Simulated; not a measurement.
What MP2 and CCSD(T) cost for C2H5AlFGa

C2H5AlFGa has 10 atoms, and is taken here as neutral and with spin multiplicity 1. A run at the CCSD(T)/def2-SVP level (117 basis functions) took 13 s, on 2 threads of an Arm Neoverse V2. Every run below took under a minute.

Neighbour distances include: Ga–Al 2.66 Å, Al–F 1.78 Å, Al–C 1.98 Å, C–C 1.53 Å. Single points, run with an electronic-structure code. Each one ran with 2 threads of an Arm Neoverse V2.

Method   Basis                       Energy (hartree)  Correlation energy (hartree)  Wall time  Notes
MP2      def2-TZVPP (253 functions)  −2344.25735       −0.87830                      7.5 s      17 frozen orbitals
CCSD(T)  def2-SVP (117 functions)    −2343.61920       −0.78495                      13 s       17 frozen orbitals

No ratio is drawn from the two times, since the runs differ in settings.

The CCSD(T)/def2-SVP run was launched with:
    dft run input.yaml --threads 2 --pin off --max-ram 4350MiB --events-out events.jsonl --progress --plain --runs-dir runs

Each time is the wall time of a single run on a shared host, where other jobs can slow it. The times of the program are those of a development build of December 2026. Unless noted, its times include a search for a lower state from other starts. The results hold for the settings shown, and need not be converged.
